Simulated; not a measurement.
# How long does r²SCAN take for LaTi8N6?

The system is a supercell of composition LaTi8N6. A run at the r²SCAN level (15 atoms, 4×4×4 k mesh) finished in 18 s, on 4 threads of an Intel Xeon 6975P-C (Granite Rapids).

Cell: 15 atoms, edges of 6.006 Å, angles of 60°, 10.21 Å³ per atom. Single points with forces, run with an electronic-structure code. Settings: a 4×4×4 k mesh; no spin polarisation. Each run used 4 threads of an Intel Xeon 6975P-C (Granite Rapids).
- LDA (plane waves to 420 eV with PAW (an earlier set)): 9.7 s; no gap, largest force 0.522 eV/Å
- PBEsol (plane waves to 420 eV with PAW (an earlier set)): 9.4 s; no gap, largest force 0.278 eV/Å
- r²SCAN (plane waves to 500 eV with PAW (an earlier set)): 18 s; no gap, largest force 0.266 eV/Å

No ratio to LDA is drawn for r²SCAN, since the runs differ in settings.

The r²SCAN run was launched with `dft run input.yaml --threads 4 --pin off --max-ram 9420MiB --backend cpu --events-out ev --progress --plain --runs-dir out`.

Times are wall-clock times, each measured once on a host shared with other jobs, which makes it rough. The times of the program are those of a development build of December 2026. Results belong to these settings; their convergence is not shown here.
